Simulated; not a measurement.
# Timings for Si2H3O2F: HF and r²SCAN

Si2H3O2F (SMILES O=[SiH]O[SiH2]F) has 8 atoms, and is taken here as neutral and with spin multiplicity 1. A run at the r²SCAN-D4/def2-SVP level (93 basis functions) finished in 1.4 s, on 1 thread of an Intel Xeon 6975P-C (Granite Rapids).

Neighbour distances: Si–F 1.60 Å, Si–O 1.50 to 1.62 Å, Si–H 1.44 to 1.45 Å. Single points, computed with an electronic-structure code. Each one ran with 1 thread of an Intel Xeon 6975P-C (Granite Rapids).
- r²SCAN-D4 (def2-SVP, 93 functions; no search from other starts): 1.4 s; energy −830.66705 hartree, HOMO–LUMO gap 5.53 eV
- HF (STO-3G, 36 functions): 0.16 s; energy −818.65971 hartree

No ratio is drawn from the two times, since the runs differ in settings.

The r²SCAN-D4/def2-SVP run was launched with `dft run input.yaml --threads 1 --pin off --max-ram 2610MiB --events-out events.jsonl --progress --plain --runs-dir runs`.

Each time is the wall time of a single run on a host shared with other jobs, which makes it rough. The times of the program are those of a development build of December 2026. Unless noted, its times include a search for a lower state from other starts. The results hold for the settings shown, and need not be converged.
